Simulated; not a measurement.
# Timings for FeH6O3F3: PBE, RPA@PBE and more

FeH6O3F3 has 13 atoms, and is taken here as neutral and with spin multiplicity 6, which need not be its ground state. A run at the RPA@PBE/def2-TZVP level (267 basis functions) took 19 s, on 4 threads of an Arm Neoverse V2, building on an earlier run.

Neighbour distances: Fe–F 1.84 Å, Fe–O 2.34 to 2.35 Å, O–H 0.98 to 0.99 Å. Single points, computed with an electronic-structure code. Settings: unrestricted; no search from other starts. Each run used 4 threads of an Arm Neoverse V2.

| Method | Basis | Energy (hartree) | Correlation energy (hartree) | Dipole (D) | Wall time | Notes |
| --- | --- | --- | --- | --- | --- | --- |
| LDA | def2-TZVP (267 functions) | −1786.93948 | – | – | 3.3 s | started from an earlier run |
| PBE-D4 | def2-TZVP (267 functions) | −1792.18173 | – | 4.35 | 7.5 s | started from an earlier run; also forces |
| r²SCAN-D4 | def2-TZVP (267 functions) | −1792.69875 | – | – | 15 s | started from an earlier run |
| HF | STO-3G (54 functions) | −1768.16736 | – | – | 0.56 s |  |
| B3LYP-D4 | def2-TZVP (267 functions) | −1792.97666 | – | – | 14 s | started from an earlier run |
| BHLYP-D4 | def2-TZVP (267 functions) | −1792.66700 | – | – | 17 s | started from an earlier run |
| PBE0-D4 | def2-TZVP (267 functions) | −1792.17646 | – | – | 14 s | started from an earlier run |
| MP2 | def2-TZVP (267 functions) | −1791.17962 | −1.94588 | – | 15 s | 11 frozen orbitals; started from an earlier run |
| RPA@PBE | def2-TZVP (267 functions) | −1792.02765 | −3.02929 | – | 19 s | 11 frozen orbitals; started from an earlier run |

No ratio to PBE-D4/def2-TZVP is drawn for the higher levels, since the runs differ in settings.

The RPA@PBE/def2-TZVP run was launched with `dft run in.yaml --threads 4 --pin off --events-out ev --progress --plain --max-ram 4787MiB`.

Each time is the wall time of a single run on a shared host, where other jobs can slow it. The times of the program are those of a development build of December 2026. Results belong to these settings; their convergence is not shown here.
